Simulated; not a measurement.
# How long does CCSD(T) take for C2H7ClGeSi?

C2H7ClGeSi (SMILES C=C[SiH2][GeH2][Cl]) has 12 atoms, and is taken here as neutral and with spin multiplicity 1. A run at the CCSD(T)/def2-SVP level (131 basis functions) needed 9.3 s, on 2 threads of an Intel Xeon 6975P-C (Granite Rapids). Every run below took under ten seconds.

Neighbour distances include: Ge–Cl 2.21 Å, Ge–Si 2.40 Å, Si–C 1.88 Å, C–C 1.35 Å. Single points, run with an electronic-structure code. Hardware for each run: 2 threads of an Intel Xeon 6975P-C (Granite Rapids).
- MP2 (def2-TZVPP, 292 functions; 21 frozen orbitals): 9.3 s; energy −2904.58107 hartree, correlation energy −0.89352 hartree
- CCSD(T) (def2-SVP, 131 functions; 21 frozen orbitals): 9.3 s; energy −2903.88691 hartree, correlation energy −0.81101 hartree

No ratio is drawn from the two times, since the runs differ in settings.

Another geometry was used too. Neighbour distances include: Ge–Cl 2.12 Å, Ge–Si 2.36 Å, Si–C 1.88 Å, C–C 1.32 Å. Single point, computed with an electronic-structure code. Settings: def2-SVP (131 functions); no search from other starts. r²SCAN-D4 took 1.4 s on 2 threads of an Intel Xeon 6975P-C (Granite Rapids). Result: energy −2906.46655 hartree, HOMO–LUMO gap 5.77 eV.

The CCSD(T)/def2-SVP run was launched with `dft run input.yaml --threads 2 --pin off --max-ram 5220MiB --events-out events.jsonl --progress --plain --runs-dir runs`.

Each time is the wall time of a single run on a host shared with other jobs, which makes it rough. The program was a development build of December 2026, and later builds may differ in speed. Unless noted, its times include a search for a lower state from other starts. The results hold for the settings shown, and need not be converged.
